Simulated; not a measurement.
# How long does CCSD(T) take for CH3AlF?

CH3AlF has 6 atoms, and is taken here as neutral and with spin multiplicity 2. A run at the CCSD(T)/def2-TZVPP level (146 basis functions) took 50 s, on 2 threads of an Arm Neoverse V2. Every run below took under a minute.

Neighbour distances: Al–C 1.96 Å, F–H 0.93 Å, C–H 1.09 Å. No bond of normal length joins CH2Al and HF, which come within 2.60 Å. Single points, run with an electronic-structure code. Settings: def2-TZVPP (146 functions); unrestricted. Each run used 2 threads of an Arm Neoverse V2.
- PBE-D4: 3.1 s; energy −381.87296 hartree
- r²SCAN-D4: 7.0 s; energy −382.06184 hartree
- B3LYP-D4: 2.9 s; energy −382.19343 hartree
- PBE0-D4: 3.3 s; energy −381.89991 hartree
- ωB97M-V: 10 s; energy −382.09251 hartree
- CCSD(T) (7 frozen orbitals): 50 s; energy −381.48433 hartree, correlation energy −0.51962 hartree

No ratio to PBE-D4 is drawn for the higher levels, because of different settings or searches for a lower state.

The CCSD(T) run was launched with `dft run in.yaml --threads 2 --pin off --events-out ev --progress --plain --max-ram 4352MiB`.

Each time is the wall time of a single run on a host shared with other jobs, which makes it rough. The times of the program are those of a development build of December 2026. Unless noted, its times include a search for a lower state from other starts. The results hold for the settings shown, and need not be converged.
